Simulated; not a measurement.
# MoH2O2Cl2F2 at 2 levels of theory: results, times and hardware

MoH2O2Cl2F2 has 9 atoms, and is taken here as neutral and with spin multiplicity 1. A run at the r²SCAN-D4/def2-SVP level (133 basis functions) took 4.5 s, on 2 threads of an Arm Neoverse V1. Every run below took under ten seconds.

Neighbour distances include: Mo–Cl 2.28 Å, Mo–F 1.80 Å, Mo–O 1.64 to 1.73 Å, F–H 0.94 Å. No bond of normal length joins MoHO2Cl2F and HF, which come within 2.69 Å. Single points, run with an electronic-structure code. Each one ran with 2 threads of an Arm Neoverse V1.
- r²SCAN-D4 (def2-SVP, 133 functions; no search from other starts; core potential): 4.5 s; energy −1339.41075 hartree, HOMO–LUMO gap 3.12 eV
- HF (STO-3G, 67 functions): 1.1 s; energy −5190.25680 hartree

No ratio is drawn from the two times, since the runs differ in settings.

The r²SCAN-D4/def2-SVP run was launched with `dft run input.yaml --threads 2 --pin off --max-ram 6090MiB --events-out events.jsonl --progress --plain --runs-dir runs`.

Times are wall-clock times, each measured once on a shared host, where other jobs can slow it. The program was a development build of December 2026, and later builds may differ in speed. Unless noted, its times include a search for a lower state from other starts. The results hold for the settings shown, and need not be converged.
